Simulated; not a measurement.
# C2H7InO3: results and run times by method

C2H7InO3 has 13 atoms, and is taken here as neutral and with spin multiplicity 1. A run at the r²SCAN-D4/def2-SVP level (131 basis functions) finished in 5.1 s, on 2 threads of an Intel Xeon at 2.5 GHz (Skylake/Cascade Lake).

Neighbour distances include: In–O 2.07 to 2.42 Å, In–C 2.57 Å, C–O 1.33 to 1.44 Å, C–C 1.53 Å. Single points, computed with an electronic-structure code. Each one ran with 2 threads of an Intel Xeon at 2.5 GHz (Skylake/Cascade Lake).

| Method | Basis | Energy (hartree) | Wall time | Notes |
| --- | --- | --- | --- | --- |
| r²SCAN-D4 | def2-SVP (131 functions) | −495.91537 | 5.1 s | no search from other starts; core potential |
| HF | STO-3G (59 functions) | −5983.33116 | 1.9 s |  |

No ratio is drawn from the two times, since the runs differ in settings.

The r²SCAN-D4/def2-SVP run was launched with `dft run input.yaml --threads 2 --pin off --max-ram 4350MiB --events-out events.jsonl --progress --plain --runs-dir runs`.

Times are wall-clock times, each measured once on a host shared with other jobs, which makes it rough. The program was a development build of December 2026, and later builds may differ in speed. Unless noted, its times include a search for a lower state from other starts. Results belong to these settings; their convergence is not shown here.
